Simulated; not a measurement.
# What PBE and CCSD(T) cost for BeCl2

BeCl2 has 3 atoms, and is taken here with a charge of −1 and with spin multiplicity 4, which need not be its ground state. A run at the CCSD(T)/def2-TZVPPD level (124 basis functions) needed 7.0 s, on 4 threads of an Arm Neoverse V1, building on an earlier run.

Neighbour distances: Be–Cl 2.12 Å. Single points, computed with an electronic-structure code. Settings: unrestricted; no search from other starts; started from an earlier run. Each one ran with 4 threads of an Arm Neoverse V1.

| Method | Basis | Energy (hartree) | Correlation energy (hartree) | Wall time | Notes |
| --- | --- | --- | --- | --- | --- |
| PBE-D4 | def2-TZVPD (114 functions) | −934.73691 | – | 1.4 s |  |
| B97M-V | def2-TZVPD (114 functions) | −934.90570 | – | 4.8 s |  |
| r²SCAN-D4 | def2-TZVPD (114 functions) | −935.07084 | – | 2.5 s |  |
| HF | def2-TZVPD (114 functions) | −933.61729 | – | 1.1 s |  |
| r²SCAN0-D4 | def2-TZVPD (114 functions) | −935.05888 | – | 3.0 s |  |
| ωB97M-V | def2-TZVPD (114 functions) | −935.06264 | – | 6.5 s |  |
| ωB97X-V | def2-TZVPD (114 functions) | −934.97590 | – | 4.0 s |  |
| MP2 | def2-TZVPD (114 functions) | −934.04896 | −0.43167 | 0.75 s | 10 frozen orbitals |
| RPA@PBE | def2-TZVPD (114 functions) | −934.34721 | −0.76355 | 1.6 s | 10 frozen orbitals |
| CCSD(T) | def2-TZVPPD (124 functions) | −934.11642 | −0.49905 | 7.0 s | 10 frozen orbitals |

No ratio to PBE-D4/def2-TZVPD is drawn for the higher levels, because of different settings or a start from an earlier run. The highest filled level lies above zero in at least one run, where the extra charge is then held only by the finite basis.

The CCSD(T)/def2-TZVPPD run was launched with `dft run in.yaml --threads 4 --pin off --events-out ev --progress --plain --max-ram 3916MiB`.

Times are wall-clock times, each measured once on a host shared with other jobs, which makes it rough. The program was a development build of December 2026, and later builds may differ in speed. Results belong to these settings; their convergence is not shown here.
